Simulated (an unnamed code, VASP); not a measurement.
# Si48C49: PBEsol and HSE06

The system is a supercell of composition Si48C49 with a charge of +1 per cell. A run at the HSE06 level (97 atoms, 1×1×1 shifted k mesh) needed 28 s in the unnamed code, on one NVIDIA GB200 GPU and 8 threads of an Arm Neoverse V2.

Cell: 97 atoms, edges of 9.234, 10.663 and 10.076 Å, angles of 90°, 10.23 Å³ per atom. Single point with forces, populations and analysis of states, run with the unnamed code. Settings: plane waves to 420 eV with PAW; a 1×1×1 shifted k mesh; spin-polarised; symmetry off. HSE06 took 28 s on one NVIDIA GB200 GPU and 8 threads of an Arm Neoverse V2. Result: largest force 0.910 eV/Å.

At one k point in this cell, the results of HSE06 may be off. The forces show that the atoms are well away from equilibrium.

Cell: 97 atoms, edges of 9.234, 10.663 and 10.076 Å, angles of 90°, 10.23 Å³ per atom. Its atoms' positions may differ from those above. Single point with forces, stress, populations and fields on a grid, run with VASP 6.6.1. Settings: plane waves to 520 eV with PAW (C, Si); a 1×1×1 shifted k mesh; spin-polarised; symmetry off; PBEsol with 4 MPI ranks on an AMD EPYC 9R45 (Zen 5). Result: largest force 0.131 eV/Å, net moment 1.00 μB.

The HSE06 run was launched with `dft run in.yaml --threads 8 --pin off --max-ram 118750MiB --runs-dir r --events-out ev --progress --plain --backend cuda --devices 0, --max-vram 170GiB`.

Times are wall-clock times, each measured once on a shared host, where other jobs can slow it. Other jobs may have used the GPU too. The unnamed code was a development build of December 2026, and later builds may differ in speed. With spin, its times can include a search for a lower state. Results belong to these settings; their convergence is not shown here.
